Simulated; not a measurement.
How long does r²SCAN take for CH5BCaGe?

CH5BCaGe has 9 atoms, and is taken here as neutral and with spin multiplicity 1. A run at the r²SCAN-D4/def2-SVP level (109 basis functions) finished in 2.9 s, on 2 threads of an Intel Xeon at 2.7 GHz. Every run below took under ten seconds.

Neighbour distances include: Ca–Ge 2.69 Å, B–Ge 1.94 Å, Ca–B 2.53 Å, B–C 1.60 Å. Single points, run with an electronic-structure code. Each run used 2 threads of an Intel Xeon at 2.7 GHz.

Method     Basis                     Energy (hartree)  Wall time  Notes
r²SCAN-D4  def2-SVP (109 functions)  −2819.99326       2.9 s      no search from other starts
HF         STO-3G (46 functions)     −2786.26710       0.39 s

No cost ratio is given, since the runs differ in settings.

The r²SCAN-D4/def2-SVP run was launched with:
    dft run input.yaml --threads 2 --pin off --max-ram 4350MiB --events-out events.jsonl --progress --plain --runs-dir runs

Times are wall-clock times, each measured once on a shared host, where other jobs can slow it. The times of the program are those of a development build of December 2026. Unless noted, its times include a search for a lower state from other starts. The results hold for the settings shown, and need not be converged.
